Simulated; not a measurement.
# Timings for VMo23S48: PBE and r²SCAN

The system is a supercell of composition VMo23S48. A run at the r²SCAN level (72 atoms, 1×1×1 shifted k mesh) took 8.6 s, on one NVIDIA H100 GPU and 4 threads of an AMD EPYC 7R13 (Zen 3). Every run below took under a minute.

Cell: 72 atoms, edges of 10.816, 10.816 and 12.083 Å, angles of 90°, 90° and 120°, 17.00 Å³ per atom. Single points with forces, run with an electronic-structure code. Settings: spin-polarised; total moment held. Each run used one NVIDIA H100 GPU and 4 threads of an AMD EPYC 7R13 (Zen 3).

| Method | Basis | k mesh | Gap (eV) | Largest force (eV/Å) | Net moment (μB) | Wall time | Notes |
| --- | --- | --- | --- | --- | --- | --- | --- |
| PBE | PAW (an earlier set), 420 eV | 2×2×2 shifted | none | 0.062 | 1.00 | 21 s | started from an earlier run; also populations, field gradients and analysis of states |
| r²SCAN | PAW (an earlier set), 500 eV | 1×1×1 shifted | 0.13 | 0.207 | 1.00 | 8.6 s |  |

No cost ratio is given, since the runs differ in settings.

Times are wall-clock times, each measured once on a shared host, where other jobs can slow it. Other jobs may have used the GPU too. The program was a development build of December 2026, and later builds may differ in speed. With spin, its times can include a search for a lower state. Gaps lie between the cell's highest filled and lowest empty level on the k mesh. Some runs may not have reached the lowest state. Results belong to these settings; their convergence is not shown here.
